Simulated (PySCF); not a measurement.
# The cost of calculations on C7H8Se

C7H8Se (SMILES C#CC[Se]C(=C)C=C) has 16 atoms, and is taken here as neutral and with spin multiplicity 1. A TDDFT calculation at the PBE0/def2-SVPD level (245 basis functions) took 1.7 min in PySCF, on 1 thread of an Arm Neoverse N1.

Neighbour distances: C–Se 1.93 to 1.99 Å, C–C 1.20 to 1.45 Å, C–H 1.05 to 1.09 Å. TDDFT calculations with polarisability, computed with PySCF 2.14.0 (with in-house routines). Settings: density fitting. Each one ran with 1 thread of an Arm Neoverse N1.

| Method | Basis | Lowest singlet excitation (eV) | HOMO–LUMO gap (eV) | Wall time | Notes |
| --- | --- | --- | --- | --- | --- |
| BLYP | def2-SVP (170 functions) | 3.75 | 3.30 | 45 s | 3 singlets; Tamm–Dancoff |
| PW91 | 6-31G* (146 functions) | 3.85 | 3.45 | 48 s | 6 singlets |
| PBE0 | def2-SVPD (245 functions) | 4.35 | 5.21 | 1.7 min | 6 singlets and 2 triplets; also fields on a grid |

No ratio to BLYP/def2-SVP is drawn for PBE0/def2-SVPD, since the runs differ in settings.

Each time is the wall time of a single run on a host shared with other jobs, which makes it rough. The results hold for the settings shown, and need not be converged.
